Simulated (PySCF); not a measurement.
# What LDA and PBE0 cost for CH9OPSi2

CH9OPSi2 (SMILES C[Si](O)([SiH3])P) has 14 atoms, and is taken here as neutral and with spin multiplicity 1. An NMR calculation at the PBE0/pcSseg-1 level (151 basis functions) finished in 16 s in PySCF, on 1 thread of an Intel Xeon 6975P-C (Granite Rapids).

Neighbour distances include: Si–P 2.27 Å, Si–Si 2.32 Å, Si–O 1.64 Å, Si–C 1.92 Å. NMR calculations, computed with PySCF 2.14.0 (with in-house routines). Settings: pcSseg-1 (151 functions); density fitting. Each run used 1 thread of an Intel Xeon 6975P-C (Granite Rapids).

| Method | Mean C shielding (ppm) | Mean H shielding (ppm) | HOMO–LUMO gap (eV) | Wall time | Notes |
| --- | --- | --- | --- | --- | --- |
| LDA | 172.7 | 29.48 | 5.09 | 12 s |  |
| PBE0 | 178.3 | 30.06 | 7.07 | 16 s | also field gradients and fields on a grid |

No ratio is drawn from the two times, since the runs differ in settings.

Times are wall-clock times, each measured once on a shared host, where other jobs can slow it. The results hold for the settings shown, and need not be converged.
